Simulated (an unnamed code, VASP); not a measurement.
# NbW: results and run times by method

The system is a crystal of composition NbW. A relaxation of cell and atoms at the PBE0 level (2 atoms, 5×5×5 k mesh) needed 26 s in the unnamed code, on one NVIDIA H100 GPU and 2 threads of an AMD EPYC 7R13 (Zen 3).

Starting cell: 2 atoms, space group Fm-3m, edges of 3.781 Å, angles of 60°, 19.10 Å³ per atom. Relaxations of cell and atoms, run with the unnamed code. Settings: plane waves to 420 eV with PAW; no spin polarisation.

| Method | k mesh | Relaxed volume (Å³/atom) | Gap (eV) | Wall time | Hardware | Notes |
| --- | --- | --- | --- | --- | --- | --- |
| PBE | 18×18×18 | 19.23 | none | 17 s | 1 thread, Intel Xeon 6975P-C (Granite Rapids) |  |
| HF | 5×5×5 | 20.02 | none | 2.3 min | 2 threads, Intel Xeon Platinum 8375C (Ice Lake) |  |
| PBE0 | 5×5×5 | 18.70 | none | 26 s | 1 × NVIDIA H100 + 2 threads, AMD EPYC 7R13 (Zen 3) | also fields on a grid |

No ratio to PBE is drawn for PBE0, since the runs differ in hardware and settings.

Another cell: 2 atoms, space group Fm-3m, edges of 3.789 Å, angles of 60°, 19.23 Å³ per atom. Single points, computed with VASP 6.6.1. Settings: a 5×5×5 k mesh; no spin polarisation.

| Method | Basis | Gap (eV) | Pressure (GPa) | Notes |
| --- | --- | --- | --- | --- |
| PBE | PAW (Nb_sv, W_sv), 500 eV | none | −0.7 |  |
| r²SCAN | PAW (Nb_sv, W_sv), 550 eV | none | −2.7 | also fields on a grid |
| r²SCAN50 | PAW (Nb_sv, W_sv), 440 eV | none | −8.8 | also fields on a grid |

Each step of the r²SCAN50 run was launched with `mpirun -np 1 vasp_std > vasp.out`.

Times are wall-clock times, each measured once on a host shared with other jobs, which makes it rough. Other jobs may have used the GPU too. The times of the unnamed code are those of a development build of December 2026. The results hold for the settings shown, and need not be converged.
